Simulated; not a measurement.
# What HF and r²SCAN cost for AlSi2H6O2Cl

AlSi2H6O2Cl (SMILES [SiH3][O][AlH][O][SiH2]Cl) has 12 atoms, and is taken here as neutral and with spin multiplicity 1. A run at the r²SCAN-D4/def2-SVP level (130 basis functions) needed 4.2 s, on 2 threads of an Arm Neoverse V1. Every run below took under ten seconds.

Neighbour distances include: Si–Cl 2.00 Å, Si–O 1.63 to 1.64 Å, Al–O 1.67 to 1.68 Å, Si–H 1.46 Å. Single points, computed with an electronic-structure code. Hardware for each run: 2 threads of an Arm Neoverse V1.

| Method | Basis | Energy (hartree) | HOMO–LUMO gap (eV) | Wall time | Notes |
| --- | --- | --- | --- | --- | --- |
| r²SCAN-D4 | def2-SVP (130 functions) | −1435.19860 | 6.86 | 4.2 s | no search from other starts |
| HF | STO-3G (52 functions) | −1416.16369 | – | 0.50 s |  |

No cost ratio is given, since the runs differ in settings.

The r²SCAN-D4/def2-SVP run was launched with `dft run input.yaml --threads 2 --pin off --max-ram 6090MiB --events-out events.jsonl --progress --plain --runs-dir runs`.

Times are wall-clock times, each measured once on a shared host, where other jobs can slow it. The program was a development build of December 2026, and later builds may differ in speed. Unless noted, its times include a search for a lower state from other starts. The results hold for the settings shown, and need not be converged.
